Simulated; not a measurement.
# Mg8O8: results and run times by method

Mg8O8 has 16 atoms, and is taken here with a charge of +1 and with spin multiplicity 2. A run at the PBE0-D4/def2-SVP level (256 basis functions) took 32 s, on 4 threads of an Intel Xeon Platinum 8488C (Sapphire Rapids). Every run below took under a minute.

Neighbour distances: Mg–Mg 2.66 to 3.36 Å, Mg–O 1.91 to 2.01 Å. Single points, computed with an electronic-structure code. Settings: def2-SVP (256 functions); unrestricted; no search from other starts. Hardware for each run: 4 threads of an Intel Xeon Platinum 8488C (Sapphire Rapids).
- PBE-D4 (started from an earlier run): 16 s; energy −2200.48221 hartree
- PBE0-D4: 32 s; energy −2200.57232 hartree

No ratio is drawn from the two times, since the runs differ in settings.

The PBE0-D4 run was launched with `dft run in.yaml --threads 4 --pin off --events-out ev --progress --plain --max-ram 6963MiB`.

Times are wall-clock times, each measured once on a host shared with other jobs, which makes it rough. The program was a development build of December 2026, and later builds may differ in speed. Results belong to these settings; their convergence is not shown here.
